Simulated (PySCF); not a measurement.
# The cost of calculations on C8H9F

C8H9F (SMILES C=CC12CC=C(F)C1C2) has 18 atoms, and is taken here as neutral and with spin multiplicity 1. An NMR calculation at the PBE0/pcSseg-1 level (198 basis functions) needed 39 s in PySCF, on 1 thread of an Arm Neoverse V2.

Neighbour distances: C–F 1.34 Å, C–C 1.32 to 1.53 Å, C–H 1.07 to 1.09 Å. NMR calculations, run with PySCF 2.14.0 (with in-house routines). Settings: density fitting. Each run used 1 thread of an Arm Neoverse V2.

| Method | Basis | Mean C shielding (ppm) | Mean H shielding (ppm) | HOMO–LUMO gap (eV) | Wall time | Notes |
| --- | --- | --- | --- | --- | --- | --- |
| OLYP | 6-311G** (216 functions) | 106.3 | 28.80 | 4.74 | 47 s |  |
| PBE0 | pcSseg-1 (198 functions) | 102.2 | 28.37 | 6.85 | 39 s | also field gradients and fields on a grid |

No ratio is drawn from the two times, since the runs differ in settings.

Each time is the wall time of a single run on a host shared with other jobs, which makes it rough. Results belong to these settings; their convergence is not shown here.
